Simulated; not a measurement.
C2H6NaSi at 3 levels of theory: results, times and hardware

C2H6NaSi (SMILES C[Si+](C)[Na]) has 10 atoms, and is taken here with a charge of +1 and with spin multiplicity 1. A run at the CCSD(T)/def2-SVP level (91 basis functions) finished in 6.0 s, on 2 threads of an Intel Xeon at 2.7 GHz. Every run below took under ten seconds.

Neighbour distances: Na–Si 2.94 Å, Si–C 1.87 Å, C–H 1.09 to 1.10 Å. Single points, computed with an electronic-structure code. Each one ran with 2 threads of an Intel Xeon at 2.7 GHz.

Method   Basis                       Energy (hartree)  Correlation energy (hartree)  Wall time  Notes
MP2      def2-TZVPP (220 functions)  −530.48606        −0.62158                      6.6 s      8 frozen orbitals
CCSD(T)  def2-SVP (91 functions)     −530.05071        −0.43372                      6.0 s      8 frozen orbitals

No ratio is drawn from the two times, since the runs differ in settings.

Another geometry was used too. Neighbour distances: Na–Si 2.92 Å, Si–C 1.90 Å, C–H 1.09 Å. Single point, run with an electronic-structure code. Settings: def2-SVP (91 functions); no search from other starts. r²SCAN-D4 took 1.6 s on 2 threads of an Intel Xeon at 2.7 GHz. Result: energy −531.07047 hartree.

The CCSD(T)/def2-SVP run was launched with:
    dft run input.yaml --threads 2 --pin off --max-ram 4350MiB --events-out events.jsonl --progress --plain --runs-dir runs

Each time is the wall time of a single run on a shared host, where other jobs can slow it. The program was a development build of December 2026, and later builds may differ in speed. Unless noted, its times include a search for a lower state from other starts. The results hold for the settings shown, and need not be converged.
